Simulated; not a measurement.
# C10H23GeN: results and run times by method

C10H23GeN has 35 atoms, and is taken here as neutral and with spin multiplicity 1. A run at the MP2/def2-SVP level (301 basis functions) needed 18 s, on 4 threads of an Intel Xeon Platinum 8375C (Ice Lake), building on an earlier run. Every run below took under a minute.

Neighbour distances include: Ge–N 1.86 Å, Ge–C 1.98 to 1.99 Å, C–N 1.46 to 1.47 Å, C–C 1.53 to 1.54 Å. Single points, computed with an electronic-structure code. Settings: no search from other starts. Each one ran with 4 threads of an Intel Xeon Platinum 8375C (Ice Lake).

| Method | Basis | Energy (hartree) | Correlation energy (hartree) | HOMO–LUMO gap (eV) | Wall time | Notes |
| --- | --- | --- | --- | --- | --- | --- |
| PBE-D4 | def2-SVP (301 functions) | −2525.18608 | – | 4.43 | 5.5 s | started from an earlier run |
| r²SCAN-D4 | def2-TZVP (527 functions) | −2526.56552 | – | 4.89 | 18 s | started from an earlier run |
| HF | 6-31G (172 functions) | −2521.37785 | – | 13.56 | 5.0 s |  |
| B3LYP-D4 | 6-31G (172 functions) | −2526.34170 | – | 6.42 | 7.5 s |  |
| PBE0-D4 | def2-SVP (301 functions) | −2525.32927 | – | 6.61 | 14 s | started from an earlier run |
| MP2 | def2-SVP (301 functions) | −2523.15086 | −1.84000 | – | 18 s | 20 frozen orbitals; started from an earlier run |

On like hardware and at like settings, B3LYP-D4/6-31G took about 1.5 times as long as HF/6-31G. No ratio to HF/6-31G is drawn for PBE0-D4/def2-SVP or MP2/def2-SVP, since the runs differ in settings.

The MP2/def2-SVP run was launched with `dft run in.yaml --threads 4 --pin off --events-out ev --progress --plain --max-ram 6963MiB`.

Each time is the wall time of a single run on a shared host, where other jobs can slow it. The times of the program are those of a development build of December 2026. Results belong to these settings; their convergence is not shown here.
